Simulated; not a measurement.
C2H8GeO3: results and run times by method

C2H8GeO3 (SMILES C[O][GeH]([OH])[O]C) has 14 atoms, and is taken here as neutral and with spin multiplicity 1. A run at the CCSD(T)/def2-TZVPP level (315 basis functions) needed 7.0 s, on one NVIDIA H100 GPU and 2 threads of an AMD EPYC 7R13 (Zen 3). Every run below took under ten seconds.

Neighbour distances include: Ge–O 1.76 to 1.77 Å, C–O 1.41 Å, Ge–H 1.53 Å, O–H 0.96 Å. Single points, run with an electronic-structure code. Hardware for each run: one NVIDIA H100 GPU and 2 threads of an AMD EPYC 7R13 (Zen 3).

Method     Basis                       Energy (hartree)  Correlation energy (hartree)  HOMO–LUMO gap (eV)  Dipole (D)  Wall time  Notes
PBE-D4     def2-TZVPP (315 functions)  −2383.22635       –                             6.00                1.56        2.5 s      also forces
r²SCAN-D4  def2-TZVPP (315 functions)  −2383.72144       –                             6.83                1.61        2.9 s      also forces
B3LYP-D4   def2-TZVPP (315 functions)  −2383.95549       –                             8.01                1.65        2.6 s      also forces
PBE0-D4    def2-TZVPP (315 functions)  −2383.29197       –                             8.62                –           1.9 s
ωB97X-V    def2-TZVPP (315 functions)  −2383.60077       –                             13.17               –           2.8 s
B2PLYP     def2-TZVPP (315 functions)  −2383.30136       –                             –                   –           2.7 s      14 frozen orbitals
MP2        def2-QZVPP (614 functions)  −2382.26265       −1.66327                      –                   –           5.5 s      14 frozen orbitals
CCSD(T)    def2-TZVPP (315 functions)  −2381.94069       −1.39855                      –                   –           7.0 s      14 frozen orbitals

No ratio to PBE-D4/def2-TZVPP is drawn for the higher levels, because of different settings or a GPU on a shared host.

The CCSD(T)/def2-TZVPP run was launched with:
    dft run in.yaml --threads 2 --pin off --events-out ev --progress --plain --max-ram 22528MiB --backend cuda --devices 0, --max-vram 18GiB

Times are wall-clock times, each measured once on a host shared with other jobs, which makes it rough. Other jobs may have used the GPU too. The times of the program are those of a development build of December 2026. Unless noted, its times include a search for a lower state from other starts. Results belong to these settings; their convergence is not shown here.
